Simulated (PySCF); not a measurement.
# The cost of calculations on SiH4F

SiH4F has 6 atoms, and is taken here as neutral and with spin multiplicity 2. A run at the CCSD(T)/def2-SVP level (52 basis functions) took 10 s in PySCF, on 1 thread of an Intel Xeon at 2.3 GHz.

Neighbour distances: Si–F 2.00 Å, Si–H 1.48 to 1.70 Å. The geometry comes from a search for a transition state. Single points, run with PySCF 2.14.0. Settings: unrestricted; density fitting.

| Method | Basis | Energy (hartree) | Correlation energy (hartree) | Dipole (D) | Wall time | Hardware | Notes |
| --- | --- | --- | --- | --- | --- | --- | --- |
| PBE-D4 | def2-TZVPP (129 functions) | −391.44739 | – | 0.93 | 14 s | 1 thread, Intel Xeon at 2.3 GHz |  |
| SVWN5 | def2-TZVPP (129 functions) | −389.86620 | – | 1.00 | 6.6 s | 1 thread, Intel Xeon at 2.3 GHz |  |
| r²SCAN-D4 | def2-TZVPP (129 functions) | −391.62650 | – | 0.97 | 25 s | 1 thread, Intel Xeon at 2.3 GHz |  |
| B3LYP-D4 | def2-TZVPP (129 functions) | −391.72591 | – | 1.08 | 11 s | 1 thread, Intel Xeon at 2.3 GHz |  |
| PBE0-D4 | def2-TZVPP (129 functions) | −391.47216 | – | 1.04 | 76 s | 1 thread, Intel Xeon at 2.3 GHz |  |
| ωB97M-V | def2-TZVPP (129 functions) | −391.62584 | – | 1.06 | 1.8 min | 1 thread, Intel Xeon at 2.3 GHz |  |
| PBE-QIDH | def2-TZVPP (129 functions) | −391.36854 | – | – | 71 s | 1 thread, Intel Xeon at 2.3 GHz | 6 frozen orbitals |
| MP2 | def2-TZVPP (129 functions) | −391.04752 | −0.40686 | – | 47 s | 1 thread, Intel Xeon at 2.6 GHz (Ice Lake) | 6 frozen orbitals |
| CCSD(T) | def2-SVP (52 functions) | −390.74966 | −0.34655 | – | 10 s | 1 thread, Intel Xeon at 2.3 GHz | 6 frozen orbitals |

With matching settings and hardware, r²SCAN-D4/def2-TZVPP took about 1.9 times as long as PBE-D4/def2-TZVPP, ωB97M-V/def2-TZVPP about 8.0 times and PBE-QIDH/def2-TZVPP about 5.3 times. No ratio to PBE-D4/def2-TZVPP is drawn for MP2/def2-TZVPP or CCSD(T)/def2-SVP, since the runs differ in hardware or settings. A busy host probably lengthened the run of MP2/def2-TZVPP.

The CCSD(T)/def2-SVP run was launched with `python input.py`.

Each time is the wall time of a single run on a shared host, where other jobs can slow it. The results hold for the settings shown, and need not be converged.
